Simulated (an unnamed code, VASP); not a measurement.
# ScGa at 3 levels of theory: results, times and hardware

The system is a crystal of composition ScGa. A relaxation of cell and atoms at the r²SCAN level (4 atoms, 12×12×12 k mesh) took 3.2 min in the unnamed code, on 1 thread of an Intel Xeon 6975P-C (Granite Rapids).

Starting cell: 4 atoms, space group Cmcm, edges of 5.484, 5.484 and 3.895 Å, angles of 90°, 90° and 137°, 19.98 Å³ per atom. Relaxations of cell and atoms, computed with the unnamed code. Settings: a 12×12×12 k mesh; no spin polarisation.
- PBE (plane waves to 420 eV with PAW): 5.0 min on 1 thread of an Arm Neoverse V1; relaxed volume 20.19 Å³/atom, no gap
- PBEsol (plane waves to 420 eV with PAW): 3.4 min on 1 thread of an Arm Neoverse V2; relaxed volume 19.38 Å³/atom, no gap
- r²SCAN (plane waves to 500 eV with PAW): 3.2 min on 1 thread of an Intel Xeon 6975P-C (Granite Rapids); relaxed volume 19.91 Å³/atom, no gap

No ratio to PBE is drawn for r²SCAN, since the runs differ in hardware and settings.

Another cell: 4 atoms, space group Cmcm, edges of 5.473, 5.473 and 3.870 Å, angles of 90°, 90° and 136.6°, 19.91 Å³ per atom. Single point with forces and stress, run with VASP 6.6.1. Settings: plane waves to 520 eV with PAW (Ga_d, Sc_sv); a 12×12×12 k mesh; no spin polarisation. r²SCAN result: no gap, pressure 0.3 GPa, largest force 0.009 eV/Å.

The r²SCAN (unnamed code) run was launched with `dft run input.yaml --threads 1 --pin off --max-ram 2560MiB --backend cpu --events-out ev --progress --plain --runs-dir out`.

Times are wall-clock times, each measured once on a shared host, where other jobs can slow it. The unnamed code was a development build of December 2026, and later builds may differ in speed. The results hold for the settings shown, and need not be converged.
